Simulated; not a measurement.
# Timings for Sn2H4O: HF and r²SCAN

Sn2H4O has 7 atoms, and is taken here as neutral and with spin multiplicity 1. A run at the r²SCAN-D4/def2-SVP level (86 basis functions) finished in 1.3 s, on 2 threads of an Arm Neoverse V2.

Neighbour distances: Sn–Sn 2.82 Å, Sn–O 2.07 Å, Sn–H 1.83 Å, O–H 0.95 Å. No bond of normal length joins Sn2H2O, H and H, which come within 0.81 Å. Single points, computed with an electronic-structure code. Hardware for each run: 2 threads of an Arm Neoverse V2.

| Method | Basis | Energy (hartree) | Wall time | Notes |
| --- | --- | --- | --- | --- |
| r²SCAN-D4 | def2-SVP (86 functions) | −506.24775 | 1.3 s | no search from other starts; core potential |
| HF | STO-3G (63 functions) | −12002.61605 | 0.64 s |  |

No ratio is drawn from the two times, since the runs differ in settings.

The r²SCAN-D4/def2-SVP run was launched with `dft run input.yaml --threads 2 --pin off --max-ram 4350MiB --events-out events.jsonl --progress --plain --runs-dir runs`.

Each time is the wall time of a single run on a shared host, where other jobs can slow it. The times of the program are those of a development build of December 2026. Unless noted, its times include a search for a lower state from other starts. The results hold for the settings shown, and need not be converged.
